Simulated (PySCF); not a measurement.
# The cost of calculations on C6H4ClNO2

C6H4ClNO2 (SMILES O=[N+]([O-])c1cccc(Cl)c1) has 14 atoms, and is taken here as neutral and with spin multiplicity 1. An NMR calculation at the PBE0/pcSseg-2 level (423 basis functions) needed 1.8 min in PySCF, on 2 threads of an Intel Xeon Platinum 8259CL (Cascade Lake). Every run below took under five minutes.

Neighbour distances include: C–Cl 1.72 Å, N–O 1.21 Å, C–N 1.47 Å, C–C 1.38 to 1.39 Å. NMR calculations, run with PySCF 2.14.0 (with in-house routines). Settings: pcSseg-2 (423 functions); density fitting. Each one ran with 2 threads of an Intel Xeon Platinum 8259CL (Cascade Lake).
- KT3: 2.3 min; mean C shielding 51.4 ppm, mean H shielding 23.69 ppm, HOMO–LUMO gap 3.29 eV
- B97-2: 97 s; mean C shielding 44.8 ppm, mean H shielding 23.43 ppm, HOMO–LUMO gap 4.85 eV
- PBE0 (also field gradients): 1.8 min; mean C shielding 42.6 ppm, mean H shielding 23.25 ppm, HOMO–LUMO gap 5.14 eV
- ωB97X-D: 2.3 min; mean C shielding 41.2 ppm, mean H shielding 23.32 ppm, HOMO–LUMO gap 8.63 eV

At the same numerical settings on the same kind of machine, ωB97X-D took about as long as KT3. No ratio to KT3 is drawn for PBE0, since the runs differ in settings.

Each time is the wall time of a single run on a host shared with other jobs, which makes it rough. The results hold for the settings shown, and need not be converged.
